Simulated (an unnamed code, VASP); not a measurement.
# The cost of calculations on La16CO24

The system is a supercell of composition La16CO24. A run at the HSE06 level (41 atoms, 1×1×1 shifted k mesh) finished in 78 s in the unnamed code, on 8 threads of an Intel Xeon Platinum 8488C (Sapphire Rapids), building on an earlier run.

Cell: 41 atoms, edges of 7.881, 7.881 and 12.376 Å, angles of 90°, 90° and 120°, 16.24 Å³ per atom. Single points with forces, run with the unnamed code. Settings: a 1×1×1 shifted k mesh; no spin polarisation. Each one ran with 8 threads of an Intel Xeon Platinum 8488C (Sapphire Rapids).
- LDA (plane waves to 420 eV with PAW (an earlier set)): 4.8 s; gap 1.72 eV, largest force 0.699 eV/Å
- PBE (plane waves to 550 eV with PAW (an earlier set)): 6.3 s; gap 1.81 eV, largest force 0.027 eV/Å
- r²SCAN (plane waves to 500 eV with PAW (an earlier set)): 7.7 s; gap 2.01 eV, largest force 0.072 eV/Å
- HSE06 (plane waves to 420 eV with PAW (an earlier set); started from an earlier run; also populations and analysis of states): 78 s; gap 2.76 eV, largest force 0.358 eV/Å

No ratio to PBE is drawn for r²SCAN or HSE06, since the runs differ in settings. The gap is 1.04 eV wider with HSE06 than with LDA.

Cell: 41 atoms, edges of 7.881, 7.881 and 12.376 Å, angles of 90°, 90° and 120°, 16.24 Å³ per atom. Its atoms' positions may differ from those above. Single points with forces and stress, run with VASP 6.6.1. Settings: plane waves to 520 eV with PAW (C, La, O); a 1×1×1 k mesh; no spin polarisation.
- PBE: gap 1.47 eV, pressure 1.7 GPa, largest force 0.163 eV/Å
- PBE0 (PRECFOCK = Fast): gap 3.18 eV, pressure −1.3 GPa, largest force 0.385 eV/Å

From PBE to PBE0 the gap goes from 1.47 to 3.18 eV.

The HSE06 run was launched with `dft run input.yaml --threads 8 --pin off --max-ram 18841MiB --backend cpu --events-out ev --progress --plain --runs-dir out`.

Each time is the wall time of a single run on a host shared with other jobs, which makes it rough. The times of the unnamed code are those of a development build of December 2026. Gaps lie between the cell's highest filled and lowest empty level on the k mesh. The 1×1×1 mesh is coarse, and a denser one would cost more. Results belong to these settings; their convergence is not shown here.
